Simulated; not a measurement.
# How long does HSE06 take for Mg4GeSi?

The system is a periodic cell of composition Mg4GeSi. A run at the HSE06 level (96 atoms, 1×1×1 shifted k mesh) finished in 50 s, on one NVIDIA GB200 GPU and 8 threads of an Arm Neoverse V2.

Cell: 96 atoms, space group P1, edges of 12.686 Å, angles of 90°, 21.27 Å³ per atom. Single point with forces, populations and analysis of states, computed with an electronic-structure code. Settings: plane waves to 420 eV with PAW; a 1×1×1 shifted k mesh; no spin polarisation; symmetry off. HSE06 took 50 s on one NVIDIA GB200 GPU and 8 threads of an Arm Neoverse V2. Result: gap 1.06 eV, largest force 0.023 eV/Å.

Starting cell: 96 atoms, space group P1, edges of 12.688 Å, angles of 90°, 21.28 Å³ per atom. Relaxation of the atoms and part of the cell, computed with an electronic-structure code. Further output: populations. Settings: plane waves to 420 eV with PAW; a 1×1×1 shifted k mesh; no spin polarisation; symmetry off. PBEsol took 5.1 s on one NVIDIA GB200 GPU and 8 threads of an Arm Neoverse V2. Result: relaxed volume 21.27 Å³/atom, gap 0.56 eV.

The HSE06 run was launched with `dft run in.yaml --threads 8 --pin off --max-ram 118750MiB --runs-dir r --events-out ev --progress --plain --backend cuda --devices 0, --max-vram 170GiB`.

Each time is the wall time of a single run on a host shared with other jobs, which makes it rough. Other jobs may have used the GPU too. The times of the program are those of a development build of December 2026. Gaps are read on the k mesh, which can miss the band edges. The results hold for the settings shown, and need not be converged.
